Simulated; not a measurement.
C5H10CuN4: results and run times by method

C5H10CuN4 has 20 atoms, and is taken here as neutral and with spin multiplicity 2. A run at the CCSD(T)/def2-SVP level (207 basis functions) finished in 11 s, on one NVIDIA H100 GPU and 2 threads of an AMD EPYC 7R13 (Zen 3), building on an earlier run. Every run below took under a minute.

Neighbour distances include: Cu–N 2.12 to 2.13 Å, Cu–C 1.94 Å, C–N 1.18 to 1.47 Å, C–C 1.53 Å. Single points, run with an electronic-structure code. Settings: unrestricted; no search from other starts; started from an earlier run. Each one ran with one NVIDIA H100 GPU and 2 threads of an AMD EPYC 7R13 (Zen 3).

Method     Basis                      Energy (hartree)  Correlation energy (hartree)  Dipole (D)  Wall time  Notes
LDA        def2-TZVP (384 functions)  −2049.88470       –                             –           5.5 s
revPBE-D4  def2-TZVP (384 functions)  −2056.07605       –                             –           3.9 s
r²SCAN-D4  def2-TZVP (384 functions)  −2055.99745       –                             12.81       7.5 s      also forces
BHLYP-D4   def2-TZVP (384 functions)  −2055.93938       –                             –           6.0 s
PBE0-D4    def2-TZVP (384 functions)  −2055.50808       –                             –           8.5 s
MP2        def2-TZVP (384 functions)  −2054.05174       −1.97014                      –           6.5 s      18 frozen orbitals
RPA@PBE    def2-TZVP (384 functions)  −2054.98957       −3.11518                      –           7.5 s      18 frozen orbitals
CCSD(T)    def2-SVP (207 functions)   −2053.10096       −1.71858                      –           11 s       18 frozen orbitals

No ratio to LDA/def2-TZVP is drawn for the higher levels, because of different settings or a start from an earlier run.

The CCSD(T)/def2-SVP run was launched with:
    dft run in.yaml --threads 2 --pin off --events-out ev --progress --plain --max-ram 32768MiB --backend cuda --devices 0, --max-vram 18GiB

Each time is the wall time of a single run on a shared host, where other jobs can slow it. Other jobs may have used the GPU too. The program was a development build of December 2026, and later builds may differ in speed. Results belong to these settings; their convergence is not shown here.
